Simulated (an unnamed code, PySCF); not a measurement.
# The cost of calculations on C6H8FP

C6H8FP (SMILES Cc1cc(C)c(F)[pH]1) has 16 atoms, and is taken here as neutral and with spin multiplicity 1. A run at the CCSD(T)/def2-SVP level (156 basis functions) finished in 51 s in the unnamed code, on 4 threads of an Arm Neoverse V1.

Neighbour distances include: C–P 1.82 to 1.83 Å, C–F 1.34 Å, C–C 1.36 to 1.49 Å, P–H 1.43 Å. Single points, computed with the unnamed code. Hardware for each run: 4 threads of an Arm Neoverse V1.
- MP2 (def2-TZVPP, 371 functions; 12 frozen orbitals): 15 s; energy −673.51198 hartree, correlation energy −1.37447 hartree
- CCSD(T) (def2-SVP, 156 functions; 12 frozen orbitals): 51 s; energy −672.85574 hartree, correlation energy −1.21565 hartree

No cost ratio is given, since the runs differ in settings.

Another geometry was used too. Neighbour distances include: C–P 1.82 to 1.83 Å, C–F 1.35 Å, C–C 1.35 to 1.49 Å, P–H 1.40 Å. NMR calculation with field gradients, computed with PySCF 2.14.0 (with in-house routines). Settings: pcSseg-1 (183 functions); density fitting; PBE0. Result: mean C shielding 81.5 ppm, mean H shielding 28.62 ppm, HOMO–LUMO gap 5.32 eV.

Neighbour distances include: C–P 1.82 to 1.83 Å, C–F 1.35 Å, C–C 1.35 to 1.49 Å, P–H 1.40 Å. Single point, computed with the unnamed code. Settings: def2-SVP (156 functions); no search from other starts. r²SCAN-D4 took 2.3 s on 4 threads of an Arm Neoverse V1. Result: energy −674.05092 hartree.

The CCSD(T)/def2-SVP run was launched with `dft run input.yaml --threads 4 --pin off --max-ram 7830MiB --events-out events.jsonl --progress --plain --runs-dir runs`.

Times are wall-clock times, each measured once on a shared host, where other jobs can slow it. The times of the unnamed code are those of a development build of December 2026. Unless noted, its times include a search for a lower state from other starts. The results hold for the settings shown, and need not be converged.
